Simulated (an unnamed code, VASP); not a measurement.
The cost of calculations on RhZnF6

The system is a crystal of composition RhZnF6. A run at the r²SCAN level (8 atoms, 6×6×6 k mesh) needed 11 min in VASP, with 1 MPI rank on an Intel Xeon.

Starting cell: 8 atoms, space group R-3, edges of 5.469 Å, angles of 55.8°, 13.05 Å³ per atom. Relaxation of cell and atoms, run with the unnamed code. Further output: populations. Settings: plane waves to 420 eV with PAW; a 12×12×12 k mesh; spin-polarised; PBE. Result: relaxed volume 13.19 Å³/atom, no gap, net moment 1.00 μB.

Another cell: 8 atoms, space group R-3, edges of 4.906, 4.906 and 5.336 Å, angles of 117.4°, 117.4° and 60°, 11.78 Å³ per atom. Single point with forces and stress, run with VASP 6.6.1. Settings: plane waves to 660 eV with PAW (F, Rh_pv, Zn); a 6×6×6 k mesh; no spin polarisation. r²SCAN took 11 min with 1 MPI rank on an Intel Xeon. Result: no gap, pressure 13.9 GPa, largest force 2.810 eV/Å.

The forces show that the atoms are well away from equilibrium. The time of r²SCAN includes a first step with PBE, which took 3.4 min.

Each step of the r²SCAN run was launched with:
    mpirun -np 1 vasp_std > vasp.out

Times are wall-clock times, each measured once on a shared host, where other jobs can slow it. The results hold for the settings shown, and need not be converged.
